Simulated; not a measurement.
# C2H5BrClGa: results and run times by method

C2H5BrClGa has 10 atoms, and is taken here as neutral and with spin multiplicity 1. A run at the r²SCAN-D4/def2-SVP level (135 basis functions) needed 11 s, on 2 threads of an AMD EPYC (Zen 3). Every run below took under a minute.

Neighbour distances: Ga–Cl 2.22 Å, C–Br 1.96 Å, C–C 1.51 Å, C–H 1.09 Å. No bond of normal length joins C2H5Br and GaCl, which come within 2.65 Å. Single points, run with an electronic-structure code. Hardware for each run: 2 threads of an AMD EPYC (Zen 3).

| Method | Basis | Energy (hartree) | Wall time | Notes |
| --- | --- | --- | --- | --- |
| r²SCAN-D4 | def2-SVP (135 functions) | −5037.64927 | 11 s | no search from other starts |
| HF | STO-3G (60 functions) | −4977.88039 | 17 s |  |

No ratio is drawn from the two times, since the runs differ in settings.

The r²SCAN-D4/def2-SVP run was launched with `dft run input.yaml --threads 2 --pin off --max-ram 4350MiB --events-out events.jsonl --progress --plain --runs-dir runs`.

Each time is the wall time of a single run on a shared host, where other jobs can slow it. The program was a development build of December 2026, and later builds may differ in speed. Unless noted, its times include a search for a lower state from other starts. The results hold for the settings shown, and need not be converged.
